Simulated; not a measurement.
# Timings for BSiH3F2: r²SCAN and PBE0

BSiH3F2 (SMILES FB(F)[SiH3]) has 7 atoms, and is taken here as neutral and with spin multiplicity 3, which need not be its ground state. A run at the PBE0/def2-TZVPD level (187 basis functions) took 18 s, on 1 thread of an Intel Xeon at 2.5 GHz (Skylake/Cascade Lake). Every run below took under a minute.

Neighbour distances: B–Si 2.03 Å, B–F 1.32 Å, Si–H 1.49 to 1.50 Å. Single point, computed with an electronic-structure code. Settings: def2-TZVPD (187 functions); unrestricted. PBE0 took 18 s on 1 thread of an Intel Xeon at 2.5 GHz (Skylake/Cascade Lake). Result: energy −515.50289 hartree.

Another geometry was used too. Neighbour distances: B–Si 1.98 Å, B–F 1.32 Å, Si–H 1.47 Å. Single point, computed with an electronic-structure code. Settings: def2-SVP (75 functions); unrestricted; no search from other starts. r²SCAN-D4 took 4.8 s on 1 thread of an Intel Xeon at 2.5 GHz (Skylake/Cascade Lake). Result: energy −515.33720 hartree.

The PBE0/def2-TZVPD run was launched with `dft run input.yaml --threads 1 --pin off --max-ram 2610MiB --events-out events.jsonl --progress --plain --runs-dir runs`.

Each time is the wall time of a single run on a host shared with other jobs, which makes it rough. The times of the program are those of a development build of December 2026. Unless noted, its times include a search for a lower state from other starts. The results hold for the settings shown, and need not be converged.
